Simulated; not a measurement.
# How long does ωB97 take for GeSi3H9O3F?

GeSi3H9O3F (SMILES [F][Ge]([O][SiH3])([O][SiH3])[O][SiH3]) has 17 atoms, and is taken here as neutral and with spin multiplicity 3, which need not be its ground state. A run at the ωB97/ANO-RCC-VTZP level (391 basis functions) needed 21 s, on one NVIDIA H100 GPU and 4 threads of an AMD EPYC 7R13 (Zen 3).

Neighbour distances: Ge–F 1.75 Å, Ge–O 1.68 to 1.82 Å, Si–O 1.62 to 1.63 Å, Si–H 1.40 to 1.55 Å. The geometry need not be a minimum. Single point, computed with an electronic-structure code. Settings: def2-TZVP (337 functions); unrestricted. BHLYP took 7.0 s on one NVIDIA H100 GPU and 4 threads of an AMD EPYC 7R13 (Zen 3). Result: energy −3276.39681 hartree.

Another geometry was used too. Neighbour distances include: Ge–Si 2.87 Å, Ge–F 1.68 Å, Ge–O 1.63 to 2.06 Å, Si–O 1.50 to 1.59 Å. The geometry need not be a minimum. Single point with forces, run with an electronic-structure code. Settings: ANO-RCC-VTZP (391 functions); restricted open-shell. ωB97 took 21 s on one NVIDIA H100 GPU and 4 threads of an AMD EPYC 7R13 (Zen 3). Result: energy −3300.49321 hartree, dipole 5.40 D.

The ωB97/ANO-RCC-VTZP run was launched with `dft run in.yaml --threads 4 --pin off --events-out ev --progress --plain --max-ram 66560MiB --backend cuda --devices 0, --max-vram 37GiB`.

Each time is the wall time of a single run on a shared host, where other jobs can slow it. Other jobs may have used the GPU too. The times of the program are those of a development build of December 2026. Unless noted, its times include a search for a lower state from other starts. The results hold for the settings shown, and need not be converged.
